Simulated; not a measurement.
# Si47O95Cl: results and run times by method

The system is a supercell of composition Si47O95Cl. A run at the r²SCAN level (143 atoms, 1×1×1 k mesh) finished in 1.9 min, on 8 threads of an Intel Xeon Platinum 8488C (Sapphire Rapids).

Cell: 143 atoms, edges of 11.362, 14.372 and 14.189 Å, angles of 90°, 90° and 108.4°, 15.37 Å³ per atom. Single points with forces, run with an electronic-structure code. Settings: spin-polarised; total moment held. Each run used 8 threads of an Intel Xeon Platinum 8488C (Sapphire Rapids).

| Method | Basis | k mesh | Gap (eV) | Largest force (eV/Å) | Net moment (μB) | Wall time | Notes |
| --- | --- | --- | --- | --- | --- | --- | --- |
| PBE | PAW (an earlier set), 420 eV | 2×2×2 shifted | 0.61 | 0.028 | 3.00 | 7.6 min | started from an earlier run; also populations, field gradients and analysis of states |
| r²SCAN | PAW (an earlier set), 500 eV | 1×1×1 | 1.72 | 0.601 | 3.00 | 1.9 min |  |

No ratio is drawn from the two times, since the runs differ in settings.

The r²SCAN run was launched with `dft run input.yaml --threads 8 --pin off --max-ram 19783MiB --backend cpu --events-out ev --progress --plain --runs-dir out`.

Times are wall-clock times, each measured once on a shared host, where other jobs can slow it. The program was a development build of December 2026, and later builds may differ in speed. With spin, its times can include a search for a lower state. Gaps lie between the cell's highest filled and lowest empty level on the k mesh. Results belong to these settings; their convergence is not shown here.
